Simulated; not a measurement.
# What PBE and CCSD(T) cost for Ga2Cl4F2

Ga2Cl4F2 has 8 atoms, and is taken here as neutral and with spin multiplicity 1. A run at the CCSD(T)/def2-SVP level (164 basis functions) finished in 56 s, on 4 threads of an Arm Neoverse V2, building on an earlier run. Every run below took under a minute.

Neighbour distances: Ga–Ga 2.98 Å, Ga–Cl 2.13 Å, Ga–F 1.94 Å. Single points, run with an electronic-structure code. Hardware for each run: 4 threads of an Arm Neoverse V2.

| Method | Basis | Energy (hartree) | Correlation energy (hartree) | HOMO–LUMO gap (eV) | Wall time | Notes |
| --- | --- | --- | --- | --- | --- | --- |
| PBE-D4 | def2-TZVP (306 functions) | −5889.19457 | – | 4.92 | 6.0 s | no search from other starts; started from an earlier run; also forces |
| r²SCAN-D4 | def2-TZVP (306 functions) | −5890.50074 | – | 5.59 | 13 s | no search from other starts; started from an earlier run |
| HF | aug-cc-pVDZ (226 functions) | −5883.75624 | – | – | 15 s |  |
| B3LYP-D4 | def2-TZVP (306 functions) | −5890.87801 | – | 6.71 | 13 s | no search from other starts; started from an earlier run |
| PBE0-D4 | def2-TZVP (306 functions) | −5889.42037 | – | 7.34 | 13 s | no search from other starts; started from an earlier run |
| r²SCANh-D4 | def2-TZVP (306 functions) | −5890.46293 | – | 6.46 | 19 s | no search from other starts; started from an earlier run |
| B2PLYP | def2-TZVP (306 functions) | −5889.36361 | – | – | 18 s | 40 frozen orbitals; no search from other starts; started from an earlier run |
| MP2 | def2-TZVP (306 functions) | −5885.57596 | −1.66839 | – | 13 s | 40 frozen orbitals; no search from other starts; started from an earlier run |
| RPA@PBE | def2-TZVP (306 functions) | −5886.34626 | −2.58117 | – | 15 s | 40 frozen orbitals; no search from other starts; started from an earlier run |
| CCSD(T) | def2-SVP (164 functions) | −5883.90133 | −1.36717 | – | 56 s | 40 frozen orbitals; no search from other starts; started from an earlier run |

No ratio to PBE-D4/def2-TZVP is drawn for the higher levels, since the runs differ in settings.

The CCSD(T)/def2-SVP run was launched with `dft run in.yaml --threads 4 --pin off --events-out ev --progress --plain --max-ram 4787MiB`.

Each time is the wall time of a single run on a host shared with other jobs, which makes it rough. The times of the program are those of a development build of December 2026. Unless noted, its times include a search for a lower state from other starts. Results belong to these settings; their convergence is not shown here.
